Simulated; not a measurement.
# Timings for SiH5OF: PBE, CCSD(T) and more

SiH5OF (SMILES F[SiH3].O) has 8 atoms, and is taken here as neutral and with spin multiplicity 1. A run at the CCSD(T)/def2-TZVPPD level (213 basis functions) finished in 32 s, on 4 threads of an Arm Neoverse V2. Every run below took under a minute.

Neighbour distances: Si–F 1.61 Å, Si–H 1.48 Å, O–H 0.96 Å. No bond of normal length joins H2O and SiH3F, which come within 2.28 Å. Single points, computed with an electronic-structure code. Hardware for each run: 4 threads of an Arm Neoverse V2.

| Method | Basis | Energy (hartree) | Correlation energy (hartree) | HOMO–LUMO gap (eV) | Wall time | Notes |
| --- | --- | --- | --- | --- | --- | --- |
| BLYP-D4 | def2-TZVPPD (213 functions) | −467.69033 | – | – | 1.2 s |  |
| PBE-D4 | def2-TZVPPD (213 functions) | −467.37769 | – | – | 1.1 s |  |
| B97M-V | def2-TZVPPD (213 functions) | −467.57570 | – | – | 3.4 s |  |
| r²SCAN-D4 | def2-TZVPPD (213 functions) | −467.60404 | – | – | 2.0 s |  |
| HF | STO-3G (24 functions) | −460.35248 | – | – | 0.05 s |  |
| HSE06-D4 | def2-TZVPPD (213 functions) | −467.39482 | – | – | 1.5 s |  |
| PBE0-D4 | def2-TZVPPD (213 functions) | −467.40965 | – | 8.79 | 1.5 s |  |
| ωB97M-V | def2-TZVPPD (213 functions) | −467.62946 | – | – | 4.0 s |  |
| B2PLYP | def2-TZVPPD (213 functions) | −467.49078 | – | – | 2.4 s | 7 frozen orbitals |
| MP2 | def2-QZVPPD (373 functions) | −467.01907 | −0.70397 | – | 7.0 s | 7 frozen orbitals |
| CCSD(T) | def2-TZVPPD (213 functions) | −466.99603 | −0.69804 | – | 32 s | 7 frozen orbitals |

With matching settings and hardware, ωB97M-V/def2-TZVPPD took about 3.8 times as long as PBE-D4/def2-TZVPPD, B2PLYP/def2-TZVPPD about 2.2 times and CCSD(T)/def2-TZVPPD about 30 times. No ratio to PBE-D4/def2-TZVPPD is drawn for MP2/def2-QZVPPD, since the runs differ in settings.

The CCSD(T)/def2-TZVPPD run was launched with `dft run in.yaml --threads 4 --pin off --events-out ev --progress --plain --max-ram 9574MiB`.

Times are wall-clock times, each measured once on a host shared with other jobs, which makes it rough. The times of the program are those of a development build of December 2026. Unless noted, its times include a search for a lower state from other starts. The results hold for the settings shown, and need not be converged.
